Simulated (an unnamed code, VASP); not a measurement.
# What PBE and HSE06 cost for B17SnN18

The system is a supercell of composition B17SnN18 with a charge of +1 per cell. A run at the HSE06 level (36 atoms, 1×1×1 shifted k mesh) needed 9.4 s in the unnamed code, on 8 threads of an Intel Xeon Platinum 8488C (Sapphire Rapids), building on an earlier run.

Cell: 36 atoms, edges of 7.465, 7.465 and 6.495 Å, angles of 90°, 90° and 120°, 8.71 Å³ per atom. Single points with forces, computed with the unnamed code. Settings: a 1×1×1 shifted k mesh; no spin polarisation. Each run used 8 threads of an Intel Xeon Platinum 8488C (Sapphire Rapids).

| Method | Basis | Gap (eV) | Largest force (eV/Å) | Wall time | Notes |
| --- | --- | --- | --- | --- | --- |
| PBE | PAW (an earlier set), 550 eV | 2.82 | 0.019 | 1.5 s |  |
| r²SCAN | PAW (an earlier set), 500 eV | 3.20 | 0.306 | 2.1 s |  |
| HSE06 | PAW (an earlier set), 420 eV | 4.15 | 0.530 | 9.4 s | started from an earlier run; also populations and analysis of states |

No ratio to PBE is drawn for r²SCAN or HSE06, since the runs differ in settings.

The cell is the same as above. Single points with forces and stress, computed with VASP 6.6.1. Settings: a 1×1×1 shifted k mesh; no spin polarisation; symmetry off.

| Method | Basis | Largest force (eV/Å) | Hardware | Notes |
| --- | --- | --- | --- | --- |
| PBE | PAW (B, N, Sn_d), 520 eV | 0.095 | 1 MPI rank, AMD EPYC 7R43 (Zen 3) | also fields on a grid |
| r²SCAN | PAW (B, N, Sn_d), 580 eV | 0.295 | 1 MPI rank, Intel Xeon |  |
| HSE06 | PAW (B, N, Sn_d), 520 eV | 0.580 | 1 MPI rank, AMD EPYC 7R43 (Zen 3) | PRECFOCK = Fast |

The HSE06 (unnamed code) run was launched with `dft run input.yaml --threads 8 --pin off --max-ram 18841MiB --backend cpu --events-out ev --progress --plain --runs-dir out`.

Times are wall-clock times, each measured once on a host shared with other jobs, which makes it rough. The unnamed code was a development build of December 2026, and later builds may differ in speed. Gaps lie between the cell's highest filled and lowest empty level on the k mesh. The 1×1×1 mesh is coarse, and a denser one would cost more. The results hold for the settings shown, and need not be converged.
